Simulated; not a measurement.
# InBNH5 at 6 levels of theory: results, times and hardware

InBNH5 has 8 atoms, and is taken here as neutral and with spin multiplicity 1. A run at the CCSD(T)/def2-TZVPP level (182 basis functions) needed 69 s, on 2 threads of an Arm Neoverse V1. Every run below took under five minutes.

Neighbour distances: In–N 2.65 Å, In–B 2.42 Å, N–H 1.01 Å, B–H 1.21 Å. Single points, computed with an electronic-structure code. Settings: def2-TZVPP (182 functions); core potential. Each one ran with 2 threads of an Arm Neoverse V1.

| Method | Energy (hartree) | Correlation energy (hartree) | HOMO–LUMO gap (eV) | Wall time | Notes |
| --- | --- | --- | --- | --- | --- |
| PBE-D4 | −272.61382 | – | – | 2.3 s |  |
| r²SCAN-D4 | −272.74193 | – | – | 4.9 s |  |
| B3LYP-D4 | −272.81954 | – | – | 2.3 s |  |
| PBE0-D4 | −272.62361 | – | 2.71 | 2.7 s |  |
| ωB97M-V | −272.62456 | – | – | 10 s |  |
| CCSD(T) | −271.89892 | −0.65524 | – | 69 s | 6 frozen orbitals |

On like hardware and at like settings, r²SCAN-D4 took about 2.1 times as long as PBE-D4, ωB97M-V about 4.3 times and CCSD(T) about 30 times.

The CCSD(T) run was launched with `dft run in.yaml --threads 2 --pin off --events-out ev --progress --plain --max-ram 4352MiB`.

Each time is the wall time of a single run on a host shared with other jobs, which makes it rough. The program was a development build of December 2026, and later builds may differ in speed. Unless noted, its times include a search for a lower state from other starts. Results belong to these settings; their convergence is not shown here.
